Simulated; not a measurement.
# Y2Ti2O7 at 4 levels of theory: results, times and hardware

The system is a periodic cell of composition Y2Ti2O7. A run at the PBE0 level (22 atoms, 4×4×4 k mesh) took 77 s, on 6 threads of an Intel Xeon 6975P-C (Granite Rapids). Every run below took under five minutes.

Starting cell: 22 atoms, space group Fd-3m, edges of 7.182 Å, angles of 60°, 11.91 Å³ per atom. Relaxations of cell and atoms, run with an electronic-structure code. Settings: a 4×4×4 k mesh; no spin polarisation. Each one ran with 4 threads of an Arm Neoverse V1.

| Method | Basis | Relaxed volume (Å³/atom) | Gap (eV) | Wall time | Notes |
| --- | --- | --- | --- | --- | --- |
| PBE-D3(BJ) | PAW, 420 eV | 11.69 | 2.86 | 40 s |  |
| PBEsol | PAW, 420 eV | 11.52 | 2.86 | 40 s |  |
| r²SCAN | PAW, 500 eV | 11.69 | 3.28 | 65 s | also fields on a grid |

No ratio to PBE-D3(BJ) is drawn for r²SCAN, since the runs differ in settings.

Another cell: 22 atoms, space group Fd-3m, edges of 7.138 Å, angles of 60°, 11.69 Å³ per atom. Single point with forces, stress, DOS, Bader charges, populations and fields on a grid, run with an electronic-structure code. Settings: plane waves to 420 eV with PAW (an earlier set); a 4×4×4 k mesh; no spin polarisation. PBE0 took 77 s on 6 threads of an Intel Xeon 6975P-C (Granite Rapids). Result: gap 5.25 eV, pressure −2.1 GPa, largest force 0.104 eV/Å.

The PBE0 run was launched with `dft run input.yaml --threads 6 --pin off --max-ram 14336MiB --backend cpu --events-out ev --progress --plain --runs-dir out`.

Times are wall-clock times, each measured once on a shared host, where other jobs can slow it. The times of the program are those of a development build of December 2026. Gaps are read on the k mesh, which can miss the band edges. The results hold for the settings shown, and need not be converged.
